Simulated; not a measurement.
# The cost of calculations on Si3Te

Si3Te has 4 atoms, and is taken here as neutral and with spin multiplicity 5, which need not be its ground state. A run at the CCSD(T)/def2-TZVPP level (176 basis functions) needed 61 s, on 4 threads of an Arm Neoverse V1, building on an earlier run. Every run below took under five minutes.

Neighbour distances: Si–Te 2.55 Å, Si–Si 2.36 Å. Single points, computed with an electronic-structure code. Settings: unrestricted; no search from other starts; core potential; started from an earlier run. Each run used 4 threads of an Arm Neoverse V1.

| Method | Basis | Energy (hartree) | Correlation energy (hartree) | Wall time | Notes |
| --- | --- | --- | --- | --- | --- |
| PBE-D4 | def2-TZVP (161 functions) | −1136.02070 | – | 2.7 s |  |
| r²SCAN-D4 | def2-TZVP (161 functions) | −1136.47315 | – | 8.5 s |  |
| BHLYP-D4 | def2-TZVP (161 functions) | −1136.38067 | – | 4.8 s |  |
| PBE0-D4 | def2-TZVP (161 functions) | −1136.10062 | – | 4.7 s |  |
| ωB97M-V | def2-TZVP (161 functions) | −1136.34166 | – | 15 s |  |
| MP2 | def2-TZVP (161 functions) | −1134.46509 | −0.73265 | 7.5 s | 19 frozen orbitals |
| CCSD(T) | def2-TZVPP (176 functions) | −1134.51002 | −0.77738 | 61 s | 19 frozen orbitals |

No ratio to PBE-D4/def2-TZVP is drawn for the higher levels, because of different settings or a start from an earlier run.

The CCSD(T)/def2-TZVPP run was launched with `dft run in.yaml --threads 4 --pin off --events-out ev --progress --plain --max-ram 4787MiB`.

Each time is the wall time of a single run on a shared host, where other jobs can slow it. The program was a development build of December 2026, and later builds may differ in speed. Results belong to these settings; their convergence is not shown here.
